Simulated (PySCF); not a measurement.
# What revPBE and PBE0 cost for C5H6O2S

C5H6O2S (SMILES CC(=S)C1CC(=O)O1) has 14 atoms, and is taken here as neutral and with spin multiplicity 1. An NMR calculation at the PBE0/pcSseg-1 level (173 basis functions) finished in 39 s in PySCF, on 1 thread of an Arm Neoverse V1.

Neighbour distances: C–S 1.62 Å, C–O 1.19 to 1.44 Å, C–C 1.48 to 1.55 Å, C–H 1.09 Å. NMR calculations with field gradients and a triplet excitation, run with PySCF 2.14.0 (with in-house routines). Settings: density fitting. Each one ran with 1 thread of an Arm Neoverse V1.

| Method | Basis | Mean C shielding (ppm) | Mean H shielding (ppm) | HOMO–LUMO gap (eV) | Wall time | Notes |
| --- | --- | --- | --- | --- | --- | --- |
| revPBE | 6-31G* (128 functions) | 79.9 | 28.86 | 2.25 | 22 s |  |
| B97-2 | 6-311G** (188 functions) | 69.2 | 28.54 | 4.08 | 36 s |  |
| PBE0 | pcSseg-1 (173 functions) | 62.5 | 28.03 | 4.36 | 39 s | also fields on a grid |

No ratio to revPBE/6-31G* is drawn for B97-2/6-311G** or PBE0/pcSseg-1, since the runs differ in settings.

Times are wall-clock times, each measured once on a shared host, where other jobs can slow it. The results hold for the settings shown, and need not be converged.
